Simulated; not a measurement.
# Timings for Co4O3: PBE, B2PLYP and more

Co4O3 has 7 atoms, and is taken here as neutral and with spin multiplicity 1. A run at the B2PLYP/def2-TZVP level (273 basis functions) finished in 41 s, on 4 threads of an Arm Neoverse V2, building on an earlier run. Every run below took under a minute.

Neighbour distances: Co–Co 2.18 to 3.15 Å, Co–O 1.70 to 1.73 Å. Single points, run with an electronic-structure code. Settings: no search from other starts. Each run used 4 threads of an Arm Neoverse V2.

| Method | Basis | Energy (hartree) | HOMO–LUMO gap (eV) | Dipole (D) | Wall time | Notes |
| --- | --- | --- | --- | --- | --- | --- |
| BLYP-D4 | def2-TZVP (273 functions) | −5757.32334 | 0.12 | – | 9.0 s | started from an earlier run |
| PBE-D4 | def2-TZVP (273 functions) | −5755.85474 | 0.07 | 1.76 | 11 s | started from an earlier run; also forces |
| r²SCAN-D4 | def2-TZVP (273 functions) | −5756.74016 | 0.45 | – | 17 s | started from an earlier run |
| HF | STO-3G (87 functions) | −5686.36932 | 5.98 | – | 14 s |  |
| B3LYP-D4 | def2-TZVP (273 functions) | −5756.94886 | 2.30 | – | 33 s | started from an earlier run |
| PBE0-D4 | def2-TZVP (273 functions) | −5755.56948 | 2.76 | – | 35 s | started from an earlier run |
| B2PLYP | def2-TZVP (273 functions) | −5755.87826 | – | – | 41 s | 23 frozen orbitals; started from an earlier run |

No ratio to PBE-D4/def2-TZVP is drawn for the higher levels, since the runs differ in settings.

The B2PLYP/def2-TZVP run was launched with `dft run in.yaml --threads 4 --pin off --events-out ev --progress --plain --max-ram 4787MiB`.

Times are wall-clock times, each measured once on a shared host, where other jobs can slow it. The program was a development build of December 2026, and later builds may differ in speed. The results hold for the settings shown, and need not be converged.
